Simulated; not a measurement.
# Timings for Pt5AlP: PBE, r²SCAN and more

The system is a crystal of composition Pt5AlP. A run at the r²SCAN level (7 atoms, 10×10×6 k mesh) needed 2.5 min, on 2 threads of an Arm Neoverse V1.

Cell: 7 atoms, space group P4/mmm, edges of 3.945, 3.945 and 6.875 Å, angles of 90°, 15.29 Å³ per atom. Single points with forces, stress, bands on a path, DOS, Bader charges, populations and fields on a grid, computed with an electronic-structure code. Settings: a 10×10×6 k mesh; no spin polarisation. Hardware for each run: 2 threads of an Arm Neoverse V1.
- LDA (plane waves to 420 eV with PAW): 89 s; no gap, pressure −12.1 GPa, largest force 0.035 eV/Å
- PBE (plane waves to 420 eV with PAW): 89 s; no gap, pressure 0.0 GPa, largest force 0.000 eV/Å
- r²SCAN (plane waves to 500 eV with PAW): 2.5 min; no gap, pressure −5.0 GPa, largest force 0.029 eV/Å

No ratio to PBE is drawn for r²SCAN, since the runs differ in settings.

The r²SCAN run was launched with `dft run input.yaml --threads 2 --pin off --max-ram 5120MiB --backend cpu --events-out ev --progress --plain --runs-dir out`.

Times are wall-clock times, each measured once on a host shared with other jobs, which makes it rough. The program was a development build of December 2026, and later builds may differ in speed. Results belong to these settings; their convergence is not shown here.
